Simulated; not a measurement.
# How long does RPA@PBE take for C6NO6W?

C6NO6W has 14 atoms, and is taken here with a charge of −1 and with spin multiplicity 1. A run at the RPA@PBE/def2-SVPD level (313 basis functions) needed 32 s, on 4 threads of an Arm Neoverse V2, building on an earlier run.

Neighbour distances: W–N 2.17 Å, W–C 2.00 to 2.06 Å, C–O 1.16 to 1.20 Å, C–N 1.19 Å. Single points, computed with an electronic-structure code. Settings: no search from other starts; core potential; started from an earlier run. Each one ran with 4 threads of an Arm Neoverse V2.
- PBE-D4 (def2-SVPD, 313 functions): 8.0 s; energy −800.88920 hartree, HOMO–LUMO gap 2.26 eV
- r²SCAN-D4 (def2-TZVPD, 542 functions): 27 s; energy −802.09890 hartree, HOMO–LUMO gap 2.51 eV
- PBE0-D4 (def2-SVPD, 313 functions): 14 s; energy −800.76592 hartree, HOMO–LUMO gap 3.94 eV
- MP2 (def2-SVPD, 313 functions; 13 frozen orbitals): 16 s; energy −799.38020 hartree, correlation energy −2.52246 hartree
- RPA@PBE (def2-SVPD, 313 functions; 13 frozen orbitals): 32 s; energy −800.25231 hartree, correlation energy −3.57095 hartree

No ratio to PBE-D4/def2-SVPD is drawn for the higher levels, because of different settings or a start from an earlier run.

The RPA@PBE/def2-SVPD run was launched with `dft run in.yaml --threads 4 --pin off --events-out ev --progress --plain --max-ram 6963MiB`.

Times are wall-clock times, each measured once on a host shared with other jobs, which makes it rough. The program was a development build of December 2026, and later builds may differ in speed. The results hold for the settings shown, and need not be converged.
